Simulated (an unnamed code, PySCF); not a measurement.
What CCSD(T) cost for SiBr3Cl

SiBr3Cl (SMILES Cl[Si](Br)(Br)Br) has 5 atoms, and is taken here as neutral and with spin multiplicity 1. A run at the CCSD(T)/def2-TZVPP level (228 basis functions) needed 3.0 s in the unnamed code, on one NVIDIA H100 GPU and 2 threads of an AMD EPYC 7R13 (Zen 3).

Neighbour distances: Si–Br 2.19 Å, Si–Cl 2.03 Å. Single points, computed with the unnamed code.

Method     Basis                        Energy (hartree)  Correlation energy (hartree)  HOMO–LUMO gap (eV)  Dipole (D)  Wall time  Hardware                                            Notes
BLYP-D4    def2-TZVPP (228 functions)   −8472.47043       –                             4.98                –           3.0 s      2 threads, AMD EPYC 7R13 (Zen 3)
revPBE-D4  def2-TZVPP (228 functions)   −8471.59388       –                             5.13                –           3.0 s      2 threads, AMD EPYC 7R13 (Zen 3)
B97M-V     def2-TZVPP (228 functions)   −8470.80608       –                             5.90                –           14 s       2 threads, AMD EPYC 7R13 (Zen 3)
r²SCAN-D4  def2-TZVPP (228 functions)   −8472.29245       –                             5.72                0.08        9.0 s      2 threads, AMD EPYC 7R13 (Zen 3)                    also forces
HF         aug-pcseg-2 (277 functions)  −8465.96623       –                             –                   –           3.3 s      1 × NVIDIA H100 + 2 threads, AMD EPYC 7R13 (Zen 3)
BHLYP-D4   def2-TZVPP (228 functions)   −8472.37572       –                             9.37                –           10 s       2 threads, AMD EPYC 7R13 (Zen 3)
HSE06-D4   def2-TZVPP (228 functions)   −8471.23284       –                             6.49                –           9.5 s      2 threads, AMD EPYC 7R13 (Zen 3)
PBE0-D4    def2-TZVPP (228 functions)   −8471.23343       –                             7.26                –           8.5 s      2 threads, AMD EPYC 7R13 (Zen 3)
B2PLYP     def2-TZVPP (228 functions)   −8470.98747       –                             –                   –           13 s       2 threads, AMD EPYC 7R13 (Zen 3)                    37 frozen orbitals
MP2        def2-QZVPP (407 functions)   −8468.18660       −2.10992                      –                   –           3.8 s      1 × NVIDIA H100 + 2 threads, AMD EPYC 7R13 (Zen 3)  37 frozen orbitals
RPA@PBE    def2-TZVPP (228 functions)   −8467.52361       −1.68972                      –                   –           7.5 s      2 threads, AMD EPYC 7R13 (Zen 3)                    37 frozen orbitals
CCSD(T)    def2-TZVPP (228 functions)   −8467.10050       −1.19335                      –                   –           3.0 s      1 × NVIDIA H100 + 2 threads, AMD EPYC 7R13 (Zen 3)  37 frozen orbitals

On like hardware and at like settings, B97M-V/def2-TZVPP took about 4.5 times as long as BLYP-D4/def2-TZVPP, and PBE0-D4/def2-TZVPP about 2.8 times. No ratio to BLYP-D4/def2-TZVPP is drawn for some of the others, because of different hardware or settings or possibly different loads on the hosts.

Neighbour distances: Si–Br 2.19 Å, Si–Cl 2.03 Å. Single points, run with PySCF 2.14.0. Settings: def2-TZVPP (228 functions); density fitting. Hardware for each run: 2 threads of an AMD EPYC 9R45 (Zen 5).

Method     Energy (hartree)  Correlation energy (hartree)  HOMO–LUMO gap (eV)  Dipole (D)  Notes
PBE-D4     −8470.90216       –                             5.08                0.10
r²SCAN-D4  −8472.29216       –                             5.72                0.09
B3LYP-D4   −8472.51090       –                             6.73                0.09
B2PLYP     −8470.88192       –                             –                   –           52 frozen orbitals
MP2        −8466.68848       −0.78158                      –                   –           52 frozen orbitals
CCSD(T)    −8466.77989       −0.87299                      –                   –           52 frozen orbitals

MP2 gives 90 % of the correlation energy of CCSD(T).

The CCSD(T)/def2-TZVPP (unnamed code) run was launched with:
    dft run in.yaml --threads 2 --pin off --events-out ev --progress --plain --max-ram 31744MiB --backend cuda --devices 0, --max-vram 18GiB

Times are wall-clock times, each measured once on a shared host, where other jobs can slow it. Other jobs may have used the GPU too. The unnamed code was a development build of December 2026, and later builds may differ in speed. Unless noted, its times include a search for a lower state from other starts. The results hold for the settings shown, and need not be converged.
